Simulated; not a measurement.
AlBSiH4O: results and run times by method

AlBSiH4O has 8 atoms, and is taken here as neutral and with spin multiplicity 1. A run at the r²SCAN-D4/def2-SVP level (84 basis functions) took 1.5 s, on 2 threads of an Arm Neoverse V1. Every run below took under ten seconds.

Neighbour distances include: Al–Si 2.49 Å, Al–O 1.76 Å, B–Si 1.98 Å, B–O 1.32 Å. Single points, run with an electronic-structure code. Hardware for each run: 2 threads of an Arm Neoverse V1.

Method     Basis                    Energy (hartree)  Wall time  Notes
r²SCAN-D4  def2-SVP (84 functions)  −634.03277        1.5 s      no search from other starts
HF         STO-3G (32 functions)    −625.15220        0.12 s

No cost ratio is given, since the runs differ in settings.

The r²SCAN-D4/def2-SVP run was launched with:
    dft run input.yaml --threads 2 --pin off --max-ram 4350MiB --events-out events.jsonl --progress --plain --runs-dir runs

Each time is the wall time of a single run on a shared host, where other jobs can slow it. The program was a development build of December 2026, and later builds may differ in speed. Unless noted, its times include a search for a lower state from other starts. The results hold for the settings shown, and need not be converged.
